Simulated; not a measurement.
What PBE and r²SCAN cost for CdSn5O

The system is a crystal of composition CdSn5O. A run at the r²SCAN level (7 atoms, 6×6×6 k mesh) took 95 s, on 1 thread of an Intel Xeon at 2.5 GHz (Skylake/Cascade Lake). Every run below took under ten minutes.

Starting cell: 7 atoms, space group I-4m2, edges of 6.037 Å, angles of 102.8°, 102.8° and 123.8°, 23.04 Å³ per atom. Relaxation of cell and atoms, run with an electronic-structure code. Settings: plane waves to 420 eV with PAW; a 4×4×4 k mesh; no spin polarisation. PBE took 7.6 min on 1 thread of an Intel Xeon at 2.5 GHz (Skylake/Cascade Lake). Result: relaxed volume 28.14 Å³/atom, no gap.

Another cell: 7 atoms, space group I-4m2, edges of 6.298 Å, angles of 113.5°, 113.5° and 101.7°, 27.10 Å³ per atom. Single point with forces and stress, run with an electronic-structure code. Settings: plane waves to 500 eV with PAW; a 6×6×6 k mesh; no spin polarisation. r²SCAN took 95 s on 1 thread of an Intel Xeon at 2.5 GHz (Skylake/Cascade Lake). Result: no gap, pressure −1.8 GPa, largest force 0.265 eV/Å.

The r²SCAN run was launched with:
    dft run input.yaml --threads 1 --pin off --max-ram 2560MiB --backend cpu --events-out ev --progress --plain --runs-dir out

Each time is the wall time of a single run on a host shared with other jobs, which makes it rough. The program was a development build of December 2026, and later builds may differ in speed. The results hold for the settings shown, and need not be converged.
